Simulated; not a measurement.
# InSnSiH2F: results and run times by method

InSnSiH2F has 6 atoms, and is taken here as neutral and with spin multiplicity 1. A run at the r²SCAN-D4/def2-SVP level (94 basis functions) needed 3.9 s, on 1 thread of an Intel Xeon Platinum 8259CL (Cascade Lake). Every run below took under ten seconds.

Neighbour distances: Sn–Si 2.61 Å, In–Si 3.01 Å, Si–F 1.68 Å. No bond of normal length joins InSnSiF, H and H, which come within 2.17 Å. Single points, computed with an electronic-structure code. Hardware for each run: 1 thread of an Intel Xeon Platinum 8259CL (Cascade Lake).

| Method | Basis | Energy (hartree) | HOMO–LUMO gap (eV) | Wall time | Notes |
| --- | --- | --- | --- | --- | --- |
| r²SCAN-D4 | def2-SVP (94 functions) | −794.86611 | 0.87 | 3.9 s | no search from other starts; core potential |
| HF | STO-3G (70 functions) | −12030.77252 | – | 4.8 s |  |

No ratio is drawn from the two times, since the runs differ in settings.

The r²SCAN-D4/def2-SVP run was launched with `dft run input.yaml --threads 1 --pin off --max-ram 2610MiB --events-out events.jsonl --progress --plain --runs-dir runs`.

Each time is the wall time of a single run on a shared host, where other jobs can slow it. The times of the program are those of a development build of December 2026. Unless noted, its times include a search for a lower state from other starts. Results belong to these settings; their convergence is not shown here.
